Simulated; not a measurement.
# How long does r²SCAN take for GaSnSiH2F?

GaSnSiH2F has 6 atoms, and is taken here as neutral and with spin multiplicity 1. A run at the r²SCAN-D4/def2-SVP level (100 basis functions) took 1.8 s, on 1 thread of an Intel Xeon 6975P-C (Granite Rapids). Every run below took under ten seconds.

Neighbour distances: Sn–Si 2.56 Å, Ga–F 1.89 Å, Si–H 1.53 Å. No bond of normal length joins GaF, SnSiH and H, which come within 2.15 Å. Single points, computed with an electronic-structure code. Each one ran with 1 thread of an Intel Xeon 6975P-C (Granite Rapids).
- r²SCAN-D4 (def2-SVP, 100 functions; no search from other starts; core potential): 1.8 s; energy −2529.24085 hartree, HOMO–LUMO gap 1.24 eV
- HF (STO-3G, 61 functions): 4.5 s; energy −8248.75877 hartree

No ratio is drawn from the two times, since the runs differ in settings.

The r²SCAN-D4/def2-SVP run was launched with `dft run input.yaml --threads 1 --pin off --max-ram 2610MiB --events-out events.jsonl --progress --plain --runs-dir runs`.

Each time is the wall time of a single run on a shared host, where other jobs can slow it. The program was a development build of December 2026, and later builds may differ in speed. Unless noted, its times include a search for a lower state from other starts. The results hold for the settings shown, and need not be converged.
